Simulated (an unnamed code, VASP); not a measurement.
What PBE and G₀W₀@PBE cost for ScAlN2

The system is a crystal of composition ScAlN2. A run at the G₀W₀@PBE level (4 atoms, 4×4×4 k mesh) needed 86 s in the unnamed code, on 2 threads of an Arm Neoverse V1.

Cell: 4 atoms, space group P4/mmm, edges of 3.045, 3.045 and 4.319 Å, angles of 90°, 10.01 Å³ per atom. Single points, run with the unnamed code. Settings: no spin polarisation.

Method       Basis                                k mesh  Gap (eV)  Pressure (GPa)  Correlation energy (eV/atom)  Wall time  Hardware                                              Notes
PBE          PAW, 420 eV                          8×8×6   0.71      3.5             –                             1.8 s      2 threads, Arm Neoverse V1                            also forces, stress and bands on a path
r²SCAN       PAW, 500 eV                          8×8×6   1.13      0.0             –                             3.6 s      2 threads, Arm Neoverse V1                            also forces and stress
HSE06        PAW, 420 eV                          4×4×4   1.85      −1.4            –                             8.9 s      4 threads, Intel Xeon Platinum 8259CL (Cascade Lake)  also forces, stress and fields on a grid
RPA@PBE      norm-conserving potentials, 1240 eV  4×4×4   –         –               −10.880                       2.5 min    1 × NVIDIA H100 + 2 threads, AMD EPYC 7R13 (Zen 3)    response to 231 eV, extrapolated; also fields on a grid
G₀W₀@HSE06   PAW, 420 eV                          4×4×4   2.17      –               –                             80 s       2 threads, Arm Neoverse V1                            150 empty bands; screening to 140 eV; contour deformation
G₀W₀@PBE     PAW, 420 eV                          4×4×4   1.65      –               –                             86 s       2 threads, Arm Neoverse V1                            276 empty bands; screening to 210 eV; contour deformation
G₀W₀@r²SCAN  PAW, 500 eV                          4×4×4   1.82      –               –                             33 s       2 threads, Arm Neoverse V1                            150 empty bands; screening to 140 eV; contour deformation

No ratio to PBE is drawn for the higher levels, since the runs differ in hardware or settings. The 2.17 eV of G₀W₀@HSE06 is a quasiparticle gap; its starting point has 1.85 eV.

The cell is the same as above. Single points, computed with VASP 6.6.1. Settings: a 4×4×4 k mesh; no spin polarisation.

Method    Basis                                Gap (eV)  Pressure (GPa)  Notes
PBE       PAW (Al, N, Sc_sv), 520 eV           0.64      4.6             also forces and stress
r²SCAN    PAW (Al, N, Sc_sv), 520 eV           1.10      1.3             also forces and stress
HSE06     PAW (Al, N, Sc_sv), 520 eV           1.83      −0.3            also forces and stress
G₀W₀@PBE  PAW (Al_GW, N_GW, Sc_sv_GW), 500 eV  1.70      –               288 bands; screening to 200 eV; PRECFOCK = Fast

The gap is 1.19 eV wider with HSE06 than with PBE. The 1.70 eV of G₀W₀@PBE is a quasiparticle gap; its starting point has 0.67 eV.

Starting cell: 4 atoms, space group P4/mmm, edges of 3.023, 3.023 and 4.275 Å, angles of 90°, 9.77 Å³ per atom. Relaxation of cell and atoms, computed with VASP 6.6.1. Settings: plane waves to 600 eV with PAW (Al, N, Sc_sv); an 8×8×6 k mesh; no spin polarisation. r²SCAN result: relaxed volume 10.06 Å³/atom, gap 1.14 eV.

The G₀W₀@PBE (unnamed code) run was launched with:
    dft run input.yaml --threads 2 --pin off --max-ram 3686MiB --backend cpu --events-out ev --progress --plain --runs-dir out

Times are wall-clock times, each measured once on a shared host, where other jobs can slow it. Other jobs may have used the GPU too. The unnamed code was a development build of December 2026, and later builds may differ in speed. Gaps are read on the k mesh, which can miss the band edges. Results belong to these settings; their convergence is not shown here.
